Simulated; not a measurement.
# Be2S at 11 levels of theory: results, times and hardware

Be2S has 3 atoms, and is taken here as neutral and with spin multiplicity 3, which need not be its ground state. A run at the CCSD(T)/def2-TZVPP level (80 basis functions) needed 1.4 s, on 4 threads of an Arm Neoverse V1, building on an earlier run.

Neighbour distances: Be–S 1.91 Å. Single points, run with an electronic-structure code. Settings: unrestricted; started from an earlier run. Hardware for each run: 4 threads of an Arm Neoverse V1.

| Method | Basis | Energy (hartree) | Correlation energy (hartree) | Wall time | Notes |
| --- | --- | --- | --- | --- | --- |
| BLYP-D4 | def2-TZVP (75 functions) | −427.64956 | – | 0.70 s | no search from other starts |
| PBE-D4 | def2-TZVP (75 functions) | −427.42443 | – | 0.60 s | no search from other starts |
| r²SCAN-D4 | def2-TZVP (75 functions) | −427.61584 | – | 1.5 s | no search from other starts |
| HF | def2-TZVP (75 functions) | −426.81985 | – | 0.25 s | no search from other starts |
| CAM-B3LYP-D4 | def2-TZVP (75 functions) | −427.63595 | – | 0.85 s | no search from other starts |
| HSE06-D4 | def2-TZVP (75 functions) | −427.45924 | – | 0.70 s | no search from other starts |
| PBE0-D4 | def2-TZVP (75 functions) | −427.46947 | – | 0.70 s |  |
| B2PLYP | def2-TZVP (75 functions) | −427.50707 | – | 0.90 s | 5 frozen orbitals; no search from other starts |
| MP2 | def2-TZVP (75 functions) | −427.08148 | −0.26162 | 0.25 s | 5 frozen orbitals; no search from other starts |
| RPA@PBE | def2-TZVP (75 functions) | −427.29784 | −0.49887 | 0.75 s | 5 frozen orbitals; no search from other starts |
| CCSD(T) | def2-TZVPP (80 functions) | −427.12261 | −0.30273 | 1.4 s | 5 frozen orbitals; no search from other starts |

No ratio to PBE-D4/def2-TZVP is drawn for the higher levels, because of different settings or a start from an earlier run.

The CCSD(T)/def2-TZVPP run was launched with `dft run in.yaml --threads 4 --pin off --events-out ev --progress --plain --max-ram 3916MiB`.

Times are wall-clock times, each measured once on a host shared with other jobs, which makes it rough. The times of the program are those of a development build of December 2026. Unless noted, its times include a search for a lower state from other starts. Results belong to these settings; their convergence is not shown here.
